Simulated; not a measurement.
The cost of calculations on Cm

The system is a periodic cell of composition Cm. A run at the HSE06 level (1 atom, 1×1×1 k mesh) needed 28 s, on 4 threads of an Arm Neoverse V1. Every run below took under a minute.

Cell: 1 atom, edges of 14.000, 14.400 and 14.800 Å, angles of 90°. Single points, computed with an electronic-structure code. Settings: plane waves to 420 eV with PAW (another set); a 1×1×1 k mesh; spin-polarised; symmetry off. Each one ran with 4 threads of an Arm Neoverse V1.

Method  Gap (eV)  Net moment (μB)  Wall time
PBE     0.11      6.01             34 s
HSE06   1.53      6.00             28 s
PBE0    2.29      6.00             29 s

No ratio to PBE is drawn for HSE06 or PBE0, because of searches for a lower state. The gap is 1.42 eV wider with HSE06 than with PBE.

The HSE06 run was launched with:
    dft run input.yaml --threads 4 --pin off --max-ram 10240MiB --backend cpu --events-out ev --progress --plain --runs-dir out

Each time is the wall time of a single run on a host shared with other jobs, which makes it rough. The times of the program are those of a development build of December 2026. With spin, its times can include a search for a lower state. Gaps lie between the cell's highest filled and lowest empty level on the k mesh. The results hold for the settings shown, and need not be converged.
